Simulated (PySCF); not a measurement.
# C11H10 at 2 levels of theory: results, times and hardware

C11H10 (SMILES Cc1ccc2cccccc1-2) has 21 atoms, and is taken here as neutral and with spin multiplicity 1. An NMR calculation at the PBE0/pcSseg-1 level (237 basis functions) finished in 36 s in PySCF, on 2 threads of an Intel Xeon at 2.6 GHz. Every run below took under five minutes.

Neighbour distances: C–C 1.39 to 1.49 Å, C–H 1.09 to 1.10 Å. NMR calculations, computed with PySCF 2.14.0 (with in-house routines). Settings: density fitting. Each run used 2 threads of an Intel Xeon at 2.6 GHz.

| Method | Basis | Mean C shielding (ppm) | Mean H shielding (ppm) | HOMO–LUMO gap (eV) | Wall time | Notes |
| --- | --- | --- | --- | --- | --- | --- |
| PBE0 | pcSseg-1 (237 functions) | 59.4 | 24.97 | 3.48 | 36 s | also field gradients and a triplet excitation |
| ωB97X-D | pcSseg-2 (536 functions) | 53.8 | 24.94 | 6.61 | 2.8 min |  |

No ratio is drawn from the two times, since the runs differ in settings.

Each time is the wall time of a single run on a host shared with other jobs, which makes it rough. Results belong to these settings; their convergence is not shown here.
